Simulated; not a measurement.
# How long does r²SCAN take for Si2NH6?

Si2NH6 (SMILES N.[SiH][SiH2]) has 9 atoms, and is taken here as neutral and with spin multiplicity 2. A run at the r²SCAN-D4/def2-SVP level (80 basis functions) needed 5.1 s, on 1 thread of an Arm Neoverse V1.

Neighbour distances: Si–Si 2.20 Å, Si–H 1.48 to 1.51 Å, N–H 1.01 Å. No bond of normal length joins NH3 and Si2H3, which come within 2.92 Å. Single points, computed with an electronic-structure code. Settings: unrestricted. Hardware for each run: 1 thread of an Arm Neoverse V1.
- r²SCAN-D4 (def2-SVP, 80 functions; no search from other starts): 5.1 s; energy −636.92867 hartree
- HF (STO-3G, 29 functions): 0.30 s; energy −628.27264 hartree

No ratio is drawn from the two times, since the runs differ in settings.

The r²SCAN-D4/def2-SVP run was launched with `dft run input.yaml --threads 1 --pin off --max-ram 2610MiB --events-out events.jsonl --progress --plain --runs-dir runs`.

Each time is the wall time of a single run on a shared host, where other jobs can slow it. The times of the program are those of a development build of December 2026. Unless noted, its times include a search for a lower state from other starts. Results belong to these settings; their convergence is not shown here.
